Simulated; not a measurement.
# What r²SCAN and B3LYP cost for C6H12O2

C6H12O2 (SMILES CC(=O)OC(C)(C)C) has 20 atoms, and is taken here as neutral and with spin multiplicity 3, which need not be its ground state. A run at the B3LYP-D4/def2-TZVP level (320 basis functions) needed 41 s, on 4 threads of an Intel Xeon at 2.5 GHz (Skylake/Cascade Lake). Every run below took under a minute.

Neighbour distances: C–O 1.21 to 1.47 Å, C–C 1.51 to 1.53 Å, C–H 1.09 Å. Single point, computed with an electronic-structure code. Settings: def2-TZVP (320 functions); unrestricted. B3LYP-D4 took 41 s on 4 threads of an Intel Xeon at 2.5 GHz (Skylake/Cascade Lake). Result: energy −386.32923 hartree.

Another geometry was used too. Neighbour distances: C–O 1.20 to 1.45 Å, C–C 1.51 to 1.53 Å, C–H 1.09 Å. Single point, computed with an electronic-structure code. Settings: def2-SVP (172 functions); unrestricted; no search from other starts. r²SCAN-D4 took 5.7 s on 4 threads of an Arm Neoverse V1. Result: energy −385.64251 hartree.

The B3LYP-D4/def2-TZVP run was launched with `dft run input.yaml --threads 4 --pin off --max-ram 11264MiB --backend cpu --events-out ev --progress --plain --runs-dir out`.

Each time is the wall time of a single run on a shared host, where other jobs can slow it. The times of the program are those of a development build of December 2026. Unless noted, its times include a search for a lower state from other starts. The results hold for the settings shown, and need not be converged.
